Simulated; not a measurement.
# CH7FN2Si at 2 levels of theory: results, times and hardware

CH7FN2Si has 12 atoms, and is taken here with a charge of +1 and with spin multiplicity 2. A run at the B3LYP/6-31G* level (93 basis functions) took 38 s, on 1 thread of an Arm Neoverse V1.

Neighbour distances include: Si–F 1.61 Å, Si–N 1.69 to 1.70 Å, C–N 1.45 Å, Si–H 1.48 Å. Single points, computed with an electronic-structure code. Settings: unrestricted. Each one ran with 1 thread of an Arm Neoverse V1.

| Method | Basis | Energy (hartree) | Wall time |
| --- | --- | --- | --- |
| HF | 3-21G (63 functions) | −536.14157 | 3.6 s |
| B3LYP | 6-31G* (93 functions) | −540.93613 | 38 s |

No ratio is drawn from the two times, since the runs differ in settings.

The B3LYP/6-31G* run was launched with `dft run run.yaml --threads 1 --pin off --max-ram 2610MiB --events-out events.jsonl --progress --plain --runs-dir runs`.

Each time is the wall time of a single run on a host shared with other jobs, which makes it rough. The times of the program are those of a development build of December 2026. Unless noted, its times include a search for a lower state from other starts. Results belong to these settings; their convergence is not shown here.
